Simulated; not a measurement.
# CsNO3: results and run times by method

The system is a crystal of composition CsNO3. A run at the r²SCAN level (10 atoms, 6×6×6 k mesh) took 29 s, on 1 thread of an Intel Xeon 6975P-C (Granite Rapids). Every run below took under five minutes.

Starting cell: 10 atoms, space group R-3c, edges of 7.884 Å, angles of 46.6°, 23.66 Å³ per atom. Relaxation of cell and atoms, computed with an electronic-structure code. Settings: plane waves to 420 eV with PAW; a 6×6×6 k mesh; no spin polarisation. PBE took 2.8 min on 1 thread of an Intel Xeon 6975P-C (Granite Rapids). Result: relaxed volume 24.35 Å³/atom, gap 3.12 eV.

Another cell: 10 atoms, space group R-3c, edges of 8.346 Å, angles of 42.8°, 24.35 Å³ per atom. Single point with forces and stress, run with an electronic-structure code. Settings: plane waves to 500 eV with PAW; a 6×6×6 k mesh; no spin polarisation. r²SCAN took 29 s on 1 thread of an Intel Xeon 6975P-C (Granite Rapids). Result: gap 3.64 eV, pressure −1.6 GPa, largest force 0.686 eV/Å.

The forces show that the atoms are well away from equilibrium.

The r²SCAN run was launched with `dft run input.yaml --threads 1 --pin off --max-ram 2560MiB --backend cpu --events-out ev --progress --plain --runs-dir out`.

Times are wall-clock times, each measured once on a shared host, where other jobs can slow it. The program was a development build of December 2026, and later builds may differ in speed. Gaps are read on the k mesh, which can miss the band edges. Results belong to these settings; their convergence is not shown here.
